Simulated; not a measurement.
The cost of calculations on CuAl16N16

The system is a supercell of composition CuAl16N16 with a charge of +1 per cell. A run at the HSE06 level (33 atoms, 1×1×1 shifted k mesh) finished in 8.8 s, on one NVIDIA H100 GPU and 2 threads of an AMD EPYC 7R13 (Zen 3), building on an earlier run. Every run below took under ten seconds.

Cell: 33 atoms, edges of 6.260, 6.260 and 10.036 Å, angles of 90°, 90° and 120°, 10.32 Å³ per atom. Single points with forces, computed with an electronic-structure code. Settings: a 1×1×1 shifted k mesh; no spin polarisation. Hardware for each run: one NVIDIA H100 GPU and 2 threads of an AMD EPYC 7R13 (Zen 3).

Method  Basis        Gap (eV)  Largest force (eV/Å)  Wall time  Notes
PBE     PAW, 550 eV  4.41      0.009                 1.6 s
r²SCAN  PAW, 500 eV  4.87      0.117                 1.7 s
HSE06   PAW, 420 eV  6.16      0.121                 8.8 s      started from an earlier run; also populations and analysis of states

No ratio to PBE is drawn for r²SCAN or HSE06, since the runs differ in settings.

Times are wall-clock times, each measured once on a shared host, where other jobs can slow it. Other jobs may have used the GPU too. The times of the program are those of a development build of December 2026. Gaps lie between the cell's highest filled and lowest empty level on the k mesh. The 1×1×1 mesh is coarse, and a denser one would cost more. The results hold for the settings shown, and need not be converged.
